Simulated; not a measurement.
# How long does r²SCAN take for C3H6Al?

C3H6Al has 10 atoms, and is taken here with a charge of +1 and with spin multiplicity 1. A run at the r²SCAN-D4/def2-SVP level (90 basis functions) finished in 2.9 s, on 1 thread of an Arm Neoverse V1.

Neighbour distances: Al–C 2.40 Å, C–C 1.50 to 1.55 Å, C–H 1.08 to 1.09 Å. Single points, run with an electronic-structure code. Each one ran with 1 thread of an Arm Neoverse V1.
- r²SCAN-D4 (def2-SVP, 90 functions; no search from other starts): 2.9 s; energy −359.78777 hartree
- HF (STO-3G, 30 functions): 0.18 s; energy −354.54105 hartree

No cost ratio is given, since the runs differ in settings.

The r²SCAN-D4/def2-SVP run was launched with `dft run input.yaml --threads 1 --pin off --max-ram 2610MiB --events-out events.jsonl --progress --plain --runs-dir runs`.

Times are wall-clock times, each measured once on a shared host, where other jobs can slow it. The times of the program are those of a development build of December 2026. Unless noted, its times include a search for a lower state from other starts. Results belong to these settings; their convergence is not shown here.
